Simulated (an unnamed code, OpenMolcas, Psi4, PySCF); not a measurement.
# Timings for CH3I: PBE, full CI and more

CH3I has 5 atoms, and is taken here with a charge of −1 and with spin multiplicity 2. A run at the full CI/STO-3G level (35 basis functions) finished in 2.4 s in the unnamed code, on 1 thread of an Arm Neoverse V1.

Neighbour distances: C–I 2.13 Å, C–H 1.09 Å. Single points, computed with the unnamed code. Settings: unrestricted. Hardware for each run: 1 thread of an Arm Neoverse V1.

| Method | Basis | Energy (hartree) | Correlation energy (hartree) | Wall time | Notes |
| --- | --- | --- | --- | --- | --- |
| PBE | def2-SVPD (79 functions) | −337.48744 | – | 20 s | core potential |
| SVWN5 | def2-SVPD (79 functions) | −336.76184 | – | 6.9 s | core potential |
| r²SCAN | def2-SVPD (79 functions) | −337.64414 | – | 56 s | core potential |
| HF | def2-SVPD (79 functions) | −336.18450 | – | 6.6 s | core potential |
| B3LYP | def2-SVPD (79 functions) | −337.65704 | – | 14 s | core potential |
| HSE06 | def2-SVPD (79 functions) | −337.51479 | – | 14 s | core potential |
| ωB97M-V | def2-SVPD (79 functions) | −337.49754 | – | 2.1 min | core potential |
| B2PLYP | def2-SVPD (79 functions) | −337.22433 | – | 14 s | 5 frozen orbitals; core potential |
| MP2 | def2-SVPD (79 functions) | −336.48935 | −0.30485 | 5.4 s | 5 frozen orbitals; core potential |
| RPA@PBE | def2-SVPD (79 functions) | −336.66754 | −0.50043 | 28 s | 5 frozen orbitals; core potential |
| CCSD(T) | def2-SVPD (79 functions) | −336.52354 | −0.33904 | 32 s | 5 frozen orbitals; core potential |
| CCSDT | STO-3G (35 functions) | −6889.63116 | −0.06374 | 4.2 s | 19 frozen orbitals |
| CCSDT(Q) | STO-3G (35 functions) | −6889.63118 | −0.06375 | 8.7 s | 19 frozen orbitals |
| full CI | STO-3G (35 functions) | −6889.63118 | – | 2.4 s | 19 frozen orbitals |

No ratio to PBE/def2-SVPD is drawn for the higher levels, because of different settings or searches for a lower state. The highest filled level lies above zero in at least one run, where the extra charge is then held only by the finite basis. MP2/def2-SVPD gives 90 % of the correlation energy of CCSD(T)/def2-SVPD.

The geometry is the same as above. Single points, run with Psi4 1.11. Settings: def2-SVPD (79 functions); unrestricted; core potential.

| Method | Energy (hartree) | Correlation energy (hartree) | Hardware | Notes |
| --- | --- | --- | --- | --- |
| PBE | −337.48744 | – | 1 thread, Intel Xeon Platinum 8488C (Sapphire Rapids) | also forces |
| r²SCAN | −337.64390 | – | 1 thread, Intel Xeon Platinum 8488C (Sapphire Rapids) | also forces |
| HF | −336.18450 | – | 1 thread, Intel Xeon 6975P-C (Granite Rapids) | also forces |
| PBE0 | −337.51847 | – | 1 thread, Intel Xeon Platinum 8488C (Sapphire Rapids) | also forces |
| B2PLYP | −337.22433 | – | 1 thread, AMD EPYC 7R43 (Zen 3) | 5 frozen orbitals; density fitting for correlation |
| MP2 | −336.48935 | −0.30485 | 1 thread, Intel Xeon 6975P-C (Granite Rapids) | 5 frozen orbitals |
| MP3 | −336.50887 | −0.32437 | 1 thread, Intel Xeon Platinum 8259CL (Cascade Lake) | 5 frozen orbitals |
| CCSD | −336.51246 | −0.32796 | 1 thread, Intel Xeon 6975P-C (Granite Rapids) | 5 frozen orbitals |

The highest filled level lies above zero in at least one run, where the extra charge is then held only by the finite basis. MP2 gives 93 % of the correlation energy of CCSD.

The geometry is the same as above. Single points, run with PySCF 2.14.0. Settings: def2-SVPD (79 functions); unrestricted; core potential. Hardware for each run: 1 thread of an Arm Neoverse V1.

| Method | Energy (hartree) | Correlation energy (hartree) | Notes |
| --- | --- | --- | --- |
| PBE | −337.48744 | – |  |
| r²SCAN | −337.64414 | – |  |
| B3LYP | −337.65704 | – |  |
| B2PLYP | −337.22433 | – | 5 frozen orbitals |
| CCSD(T) | −336.52354 | −0.33904 | 5 frozen orbitals |

The highest filled level lies above zero in at least one run, where the extra charge is then held only by the finite basis.

The geometry is the same as above. Single points, run with OpenMolcas 26.06. Settings: def2-SVPD (79 functions); unrestricted; core potential. Each one ran with 1 thread of an Arm Neoverse V2.

| Method | Energy (hartree) |
| --- | --- |
| PBE | −337.48744 |
| r²SCAN | −337.64413 |
| HF | −336.18450 |
| B3LYP | −337.65704 |

The highest filled level lies above zero in at least one run, where the extra charge is then held only by the finite basis.

The full CI/STO-3G run was launched with `dft run in.yaml --threads 1 --pin off --max-ram 3480MiB --events-out events.jsonl --progress --plain --runs-dir runs`.

Each time is the wall time of a single run on a shared host, where other jobs can slow it. The times of the unnamed code are those of a development build of December 2026. Unless noted, its times include a search for a lower state from other starts. Results belong to these settings; their convergence is not shown here.
